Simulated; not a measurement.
# Timings for K3TaTe4: PBE and r²SCAN

The system is a crystal of composition K3TaTe4. A run at the r²SCAN level (8 atoms, 6×6×6 k mesh) took 2.1 min, on 1 thread of an Arm Neoverse V2.

Starting cell: 8 atoms, space group I-42m, edges of 8.974 Å, angles of 131.2°, 131.2° and 71.6°, 50.12 Å³ per atom. Relaxation of cell and atoms, run with an electronic-structure code. Settings: plane waves to 420 eV with PAW; a 6×6×6 k mesh; no spin polarisation. PBE took 8.1 min on 1 thread of an Arm Neoverse V2. Result: relaxed volume 52.71 Å³/atom, gap 1.76 eV.

Another cell: 8 atoms, space group I-42m, edges of 9.032 Å, angles of 130°, 130° and 73.4°, 52.71 Å³ per atom. Single point with forces and stress, computed with an electronic-structure code. Settings: plane waves to 500 eV with PAW; a 6×6×6 k mesh; no spin polarisation. r²SCAN took 2.1 min on 1 thread of an Arm Neoverse V2. Result: gap 2.03 eV, pressure −0.4 GPa, largest force 0.158 eV/Å.

The r²SCAN run was launched with `dft run input.yaml --threads 1 --pin off --max-ram 2560MiB --backend cpu --events-out ev --progress --plain --runs-dir out`.

Each time is the wall time of a single run on a shared host, where other jobs can slow it. The times of the program are those of a development build of December 2026. Gaps are read on the k mesh, which can miss the band edges. The results hold for the settings shown, and need not be converged.
